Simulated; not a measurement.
# Timings for C3H7CdCl: LDA, CCSD(T) and more

C3H7CdCl (SMILES C[CH](C)[Cd][Cl]) has 12 atoms, and is taken here as neutral and with spin multiplicity 1. A run at the CCSD(T)/def2-SVP level (126 basis functions) needed 6.5 s, on 4 threads of an Intel Xeon 6975P-C (Granite Rapids). Every run below took under ten seconds.

Neighbour distances: Cd–Cl 2.30 Å, Cd–C 2.13 Å, C–C 1.52 Å, C–H 1.09 to 1.10 Å. Single points, run with an electronic-structure code. Settings: core potential. Hardware for each run: 4 threads of an Intel Xeon 6975P-C (Granite Rapids).

| Method | Basis | Energy (hartree) | Correlation energy (hartree) | HOMO–LUMO gap (eV) | Dipole (D) | Wall time | Notes |
| --- | --- | --- | --- | --- | --- | --- | --- |
| LDA | def2-TZVPP (289 functions) | −743.68845 | – | 4.62 | – | 1.1 s |  |
| revPBE-D4 | def2-TZVPP (289 functions) | −746.55707 | – | 4.69 | – | 1.7 s |  |
| B97M-V | def2-TZVPP (289 functions) | −746.47928 | – | 4.86 | – | 6.0 s |  |
| r²SCAN-D4 | def2-TZVPP (289 functions) | −746.55503 | – | 5.08 | 3.75 | 3.3 s | also forces |
| HSE06-D4 | def2-TZVPP (289 functions) | −746.28478 | – | 5.72 | – | 2.7 s |  |
| LC-ωPBE | def2-TZVPP (289 functions) | −746.42231 | – | 11.06 | – | 2.2 s |  |
| PBE0-D4 | def2-TZVPP (289 functions) | −746.30160 | – | 6.48 | – | 2.4 s |  |
| PBE-QIDH | def2-TZVPP (289 functions) | −746.15100 | – | – | – | 4.6 s | 8 frozen orbitals |
| MP2 | def2-TZVPP (289 functions) | −745.57972 | −1.44205 | – | – | 3.3 s | 8 frozen orbitals |
| RPA@PBE | def2-TZVPP (289 functions) | −746.23324 | −2.15813 | – | – | 5.0 s | 8 frozen orbitals |
| CCSD(T) | def2-SVP (126 functions) | −744.82490 | −1.01011 | – | – | 6.5 s | 8 frozen orbitals |

At the same numerical settings on the same kind of machine, PBE-QIDH/def2-TZVPP took about 4.0 times as long as LDA/def2-TZVPP, MP2/def2-TZVPP about 2.8 times and RPA@PBE/def2-TZVPP about 4.3 times. No ratio to LDA/def2-TZVPP is drawn for r²SCAN-D4/def2-TZVPP or CCSD(T)/def2-SVP, since the runs differ in settings.

The CCSD(T)/def2-SVP run was launched with `dft run in.yaml --threads 4 --pin off --events-out ev --progress --plain --max-ram 11315MiB`.

Times are wall-clock times, each measured once on a host shared with other jobs, which makes it rough. The program was a development build of December 2026, and later builds may differ in speed. Unless noted, its times include a search for a lower state from other starts. Results belong to these settings; their convergence is not shown here.
